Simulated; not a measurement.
# Si2NH7 at 8 levels of theory: results, times and hardware

Si2NH7 has 10 atoms, and is taken here with a charge of −1 and with spin multiplicity 2. A run at the MP2/def2-TZVP level (147 basis functions) finished in 3.6 s, on 1 thread of an Intel Xeon Platinum 8488C (Sapphire Rapids). Every run below took under a minute.

Neighbour distances: Si–N 1.71 to 1.93 Å, Si–H 1.50 to 1.60 Å, N–H 1.02 Å. Single points, computed with an electronic-structure code. Settings: def2-TZVP (147 functions); unrestricted. Each one ran with 1 thread of an Intel Xeon Platinum 8488C (Sapphire Rapids).

| Method | Energy (hartree) | Correlation energy (hartree) | Wall time | Notes |
| --- | --- | --- | --- | --- |
| PBE | −637.59565 | – | 3.9 s |  |
| SVWN5 | −635.15763 | – | 1.8 s |  |
| r²SCAN | −637.88997 | – | 7.2 s |  |
| HF | −636.39759 | – | 2.7 s |  |
| B3LYP | −638.02852 | – | 5.1 s |  |
| PBE0-D4 | −637.66593 | – | 5.1 s |  |
| ωB97M-V | −637.88553 | – | 17 s |  |
| MP2 | −636.87005 | −0.47245 | 3.6 s | 11 frozen orbitals |

No ratio to PBE is drawn for the higher levels, because of searches for a lower state.

The MP2 run was launched with `dft run molecule.yaml --threads 1 --pin off --max-ram 3480MiB --events-out events.jsonl --progress --plain --runs-dir runs`.

Each time is the wall time of a single run on a host shared with other jobs, which makes it rough. The times of the program are those of a development build of December 2026. Unless noted, its times include a search for a lower state from other starts. Results belong to these settings; their convergence is not shown here.
